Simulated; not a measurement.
# CH4BNa at 6 levels of theory: results, times and hardware

CH4BNa has 7 atoms, and is taken here as neutral and with spin multiplicity 1. A run at the CCSD(T)/def2-TZVPP level (150 basis functions) took 14 s, on 2 threads of an Arm Neoverse V2. Every run below took under a minute.

Neighbour distances: Na–B 2.51 Å, B–C 1.56 Å, C–H 1.09 to 1.11 Å, B–H 1.21 Å. Single points, computed with an electronic-structure code. Settings: def2-TZVPP (150 functions). Each run used 2 threads of an Arm Neoverse V2.

| Method | Energy (hartree) | Correlation energy (hartree) | HOMO–LUMO gap (eV) | Wall time | Notes |
| --- | --- | --- | --- | --- | --- |
| PBE-D4 | −227.39181 | – | – | 1.3 s |  |
| r²SCAN-D4 | −227.53006 | – | – | 2.3 s |  |
| B3LYP-D4 | −227.64184 | – | – | 1.6 s |  |
| PBE0-D4 | −227.41942 | – | 3.12 | 1.4 s |  |
| ωB97M-V | −227.54845 | – | – | 5.5 s |  |
| CCSD(T) | −227.19510 | −0.51072 | – | 14 s | 3 frozen orbitals |

With matching settings and hardware, r²SCAN-D4 took about 1.7 times as long as PBE-D4, ωB97M-V about 4.2 times and CCSD(T) about 11 times.

The CCSD(T) run was launched with `dft run in.yaml --threads 2 --pin off --events-out ev --progress --plain --max-ram 4352MiB`.

Each time is the wall time of a single run on a shared host, where other jobs can slow it. The times of the program are those of a development build of December 2026. Unless noted, its times include a search for a lower state from other starts. The results hold for the settings shown, and need not be converged.
